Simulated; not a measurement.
# WH4F2 at 2 levels of theory: results, times and hardware

WH4F2 has 7 atoms, and is taken here as neutral and with spin multiplicity 1. A geometry optimisation at the B3LYP-D4/def2-SVP level (80 basis functions) finished in 2.9 min, on 1 thread of an AMD EPYC 7R43 (Zen 3).

Neighbour distances at the start: W–F 1.82 Å, W–H 1.67 to 1.72 Å, F–H 0.93 Å. No bond of normal length joins WH3F and HF, which come within 1.89 Å. Geometry optimisation, run with an electronic-structure code. Settings: def2-SVP (80 functions); core potential. B3LYP-D4 took 2.9 min on 1 thread of an AMD EPYC 7R43 (Zen 3). Result: energy −269.06470 hartree, dipole 1.99 D.

Neighbour distances at the start: W–F 1.83 Å, W–H 1.68 to 1.72 Å, F–H 0.94 Å. No bond of normal length joins WH3F and HF, which come within 2.04 Å. Geometry optimisation, computed with an electronic-structure code. Settings: def2-SVP (80 functions); core potential. revPBE took 79 s on 1 thread of an Arm Neoverse V1. Result: energy −269.04382 hartree, dipole 1.26 D.

The B3LYP-D4 run was launched with `dft run input.yaml --threads 1 --pin off --max-ram 2048MiB --backend cpu --events-out ev --progress --plain --runs-dir out`.

Times are wall-clock times, each measured once on a shared host, where other jobs can slow it. The times of the program are those of a development build of December 2026. Unless noted, its times include a search for a lower state from other starts. Results belong to these settings; their convergence is not shown here.
